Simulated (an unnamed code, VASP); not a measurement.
The cost of calculations on Nb2Ru6H

The system is a crystal of composition Nb2Ru6H. A run at the r²SCAN level (9 atoms, 4×8×8 k mesh) finished in 26 min in VASP, with 1 MPI rank on an Intel Xeon.

Cell: 9 atoms, space group Pmmm, edges of 7.735, 3.870 and 3.946 Å, angles of 90°, 13.12 Å³ per atom. Single points with forces and stress, run with VASP 6.6.1. Settings: a 4×8×8 k mesh; no spin polarisation.

Method  Basis                          Gap (eV)  Pressure (GPa)  Largest force (eV/Å)  Wall time  Hardware
RPBE    PAW (H, Nb_sv, Ru_pv), 500 eV  none      8.5             0.015                 8.4 min    1 MPI rank, AMD EPYC (Zen 5)
r²SCAN  PAW (H, Nb_sv, Ru_pv), 520 eV  none      0.7             0.005                 26 min     1 MPI rank, Intel Xeon

No cost ratio is given, since the runs differ in hardware and settings. The time of r²SCAN includes a first step with PBE, which took 8.2 min.

Starting cell: 9 atoms, space group Pmmm, edges of 7.725, 3.866 and 3.957 Å, angles of 90°, 13.13 Å³ per atom. Relaxation of cell and atoms, run with the unnamed code. Settings: plane waves to 500 eV with PAW; a 4×8×8 k mesh; no spin polarisation; r²SCAN. Result: relaxed volume 13.12 Å³/atom, no gap.

Each step of the r²SCAN (VASP) run was launched with:
    mpirun -np 1 vasp_std > vasp.out

Times are wall-clock times, each measured once on a host shared with other jobs, which makes it rough. The unnamed code was a development build of December 2026. Results belong to these settings; their convergence is not shown here.
